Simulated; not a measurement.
# The cost of calculations on C4H10OSi

C4H10OSi (SMILES C=CC(O)[SiH2]C) has 16 atoms, and is taken here as neutral and with spin multiplicity 1. A run at the CCSD(T)/def2-SVP level (138 basis functions) needed 39 s, on 2 threads of an Arm Neoverse V2.

Neighbour distances include: Si–C 1.88 to 1.92 Å, C–O 1.42 Å, C–C 1.34 to 1.50 Å, Si–H 1.49 to 1.50 Å. Single points, computed with an electronic-structure code. Each run used 2 threads of an Arm Neoverse V2.

| Method | Basis | Energy (hartree) | Correlation energy (hartree) | Wall time | Notes |
| --- | --- | --- | --- | --- | --- |
| MP2 | def2-TZVPP (337 functions) | −522.20981 | −1.04259 | 16 s | 10 frozen orbitals |
| CCSD(T) | def2-SVP (138 functions) | −521.73905 | −0.94051 | 39 s | 10 frozen orbitals |

No ratio is drawn from the two times, since the runs differ in settings.

Another geometry was used too. Neighbour distances include: Si–C 1.90 to 1.93 Å, C–O 1.42 Å, C–C 1.32 to 1.49 Å, Si–H 1.47 Å. Single point, run with an electronic-structure code. Settings: def2-SVP (138 functions); no search from other starts. r²SCAN-D4 took 3.3 s on 2 threads of an Arm Neoverse V2. Result: energy −522.69964 hartree, HOMO–LUMO gap 5.48 eV.

The CCSD(T)/def2-SVP run was launched with `dft run input.yaml --threads 2 --pin off --max-ram 5220MiB --events-out events.jsonl --progress --plain --runs-dir runs`.

Times are wall-clock times, each measured once on a shared host, where other jobs can slow it. The program was a development build of December 2026, and later builds may differ in speed. Unless noted, its times include a search for a lower state from other starts. The results hold for the settings shown, and need not be converged.
